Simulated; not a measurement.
# What PBE and RPA@PBE cost for C3H6N3NiO3S3

C3H6N3NiO3S3 has 19 atoms, and is taken here with a charge of −1 and with spin multiplicity 3, which need not be its ground state. A run at the RPA@PBE/def2-TZVP level (471 basis functions) needed 17 s, on one NVIDIA H100 GPU and 2 threads of an AMD EPYC 7R13 (Zen 3), building on an earlier run.

Neighbour distances include: Ni–O 2.18 Å, Ni–N 2.01 Å, C–S 1.61 Å, C–N 1.19 Å. Single points, run with an electronic-structure code. Settings: unrestricted; no search from other starts. Each run used one NVIDIA H100 GPU and 2 threads of an AMD EPYC 7R13 (Zen 3).

| Method | Basis | Energy (hartree) | Correlation energy (hartree) | Wall time | Notes |
| --- | --- | --- | --- | --- | --- |
| PBE-D4 | def2-SVP (241 functions) | −3208.74743 | – | 13 s | started from an earlier run |
| r²SCAN-D4 | def2-TZVP (471 functions) | −3210.93026 | – | 18 s | density fitting; started from an earlier run |
| HF | 6-31G (159 functions) | −3204.12910 | – | 14 s |  |
| B3LYP-D4 | 6-31G (159 functions) | −3210.58918 | – | 9.5 s |  |
| PBE0-D4 | def2-SVP (241 functions) | −3208.84141 | – | 14 s | started from an earlier run |
| MP2 | def2-TZVP (471 functions) | −3207.82402 | −2.86575 | 19 s | 29 frozen orbitals; started from an earlier run |
| RPA@PBE | def2-TZVP (471 functions) | −3209.05979 | −4.38214 | 17 s | 29 frozen orbitals; started from an earlier run |

No ratio to PBE-D4/def2-SVP is drawn for the higher levels, because of different settings or a start from an earlier run. A busy host probably lengthened the run of r²SCAN-D4/def2-TZVP.

The RPA@PBE/def2-TZVP run was launched with `dft run in.yaml --threads 2 --pin off --events-out ev --progress --plain --max-ram 32768MiB --backend cuda --devices 0, --max-vram 18GiB`.

Times are wall-clock times, each measured once on a host shared with other jobs, which makes it rough. Other jobs may have used the GPU too. The program was a development build of December 2026, and later builds may differ in speed. Results belong to these settings; their convergence is not shown here.
